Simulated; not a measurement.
# Timings for Ge2S3: PBE, CCSD(T) and more

Ge2S3 has 5 atoms, and is taken here as neutral and with spin multiplicity 1. A run at the CCSD(T)/def2-TZVP level (207 basis functions) finished in 1.7 min, on 4 threads of an Arm Neoverse V2, building on an earlier run.

Neighbour distances: Ge–S 2.25 to 2.26 Å, S–S 2.10 Å. Single points, run with an electronic-structure code. Settings: no search from other starts. Hardware for each run: 4 threads of an Arm Neoverse V2.

| Method | Basis | Energy (hartree) | Correlation energy (hartree) | HOMO–LUMO gap (eV) | Dipole (D) | Wall time | Notes |
| --- | --- | --- | --- | --- | --- | --- | --- |
| PBE-D4 | def2-TZVP (207 functions) | −5347.64879 | – | 2.60 | 0.54 | 2.9 s | started from an earlier run; also forces |
| r²SCAN-D4 | def2-TZVP (207 functions) | −5348.66072 | – | 2.84 | – | 6.0 s | started from an earlier run |
| HSE06-D4 | def2-TZVP (207 functions) | −5347.80793 | – | 3.45 | – | 4.2 s | started from an earlier run |
| PBE0-D4 | def2-TZVP (207 functions) | −5347.82733 | – | 4.20 | – | 6.0 s | started from an earlier run |
| ωB97X-V | def2-TZVP (207 functions) | −5348.16817 | – | 8.15 | – | 9.5 s | started from an earlier run |
| B2PLYP | 6-31G* (118 functions) | −5346.94849 | – | – | – | 2.7 s | 33 frozen orbitals |
| RPA@PBE | def2-TZVP (207 functions) | −5344.89088 | −1.51880 | – | – | 4.1 s | 33 frozen orbitals; started from an earlier run |
| CCSD(T) | def2-TZVP (207 functions) | −5344.52071 | −1.04667 | – | – | 1.7 min | 33 frozen orbitals; started from an earlier run |

No ratio to PBE-D4/def2-TZVP is drawn for the higher levels, since the runs differ in settings.

The CCSD(T)/def2-TZVP run was launched with `dft run in.yaml --threads 4 --pin off --events-out ev --progress --plain --max-ram 4787MiB`.

Each time is the wall time of a single run on a shared host, where other jobs can slow it. The program was a development build of December 2026, and later builds may differ in speed. The results hold for the settings shown, and need not be converged.
